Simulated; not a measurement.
# AlH2SO: results and run times by method

AlH2SO has 5 atoms, and is taken here with a charge of −1 and with spin multiplicity 1. A run at the CCSD(T)/def2-TZVPPD level (173 basis functions) finished in 27 s, on 2 threads of an Arm Neoverse V1.

Neighbour distances: Al–S 2.11 Å, O–H 0.96 to 0.98 Å. No bond of normal length joins H2O and AlS, which come within 2.32 Å. Single points, run with an electronic-structure code. Settings: def2-TZVPPD (173 functions). Each run used 2 threads of an Arm Neoverse V1.

| Method | Energy (hartree) | Correlation energy (hartree) | HOMO–LUMO gap (eV) | Wall time | Notes |
| --- | --- | --- | --- | --- | --- |
| PBE-D4 | −716.82910 | – | – | 1.9 s |  |
| r²SCAN-D4 | −717.11518 | – | – | 4.6 s |  |
| B3LYP-D4 | −717.26043 | – | – | 2.9 s |  |
| PBE0-D4 | −716.87741 | – | 4.25 | 2.6 s |  |
| ωB97M-V | −717.14802 | – | – | 8.5 s |  |
| CCSD(T) | −716.17589 | −0.56262 | – | 27 s | 11 frozen orbitals |

On like hardware and at like settings, r²SCAN-D4 took about 2.4 times as long as PBE-D4, ωB97M-V about 4.5 times and CCSD(T) about 14 times.

The CCSD(T) run was launched with `dft run in.yaml --threads 2 --pin off --events-out ev --progress --plain --max-ram 4352MiB`.

Times are wall-clock times, each measured once on a shared host, where other jobs can slow it. The program was a development build of December 2026, and later builds may differ in speed. Unless noted, its times include a search for a lower state from other starts. The results hold for the settings shown, and need not be converged.
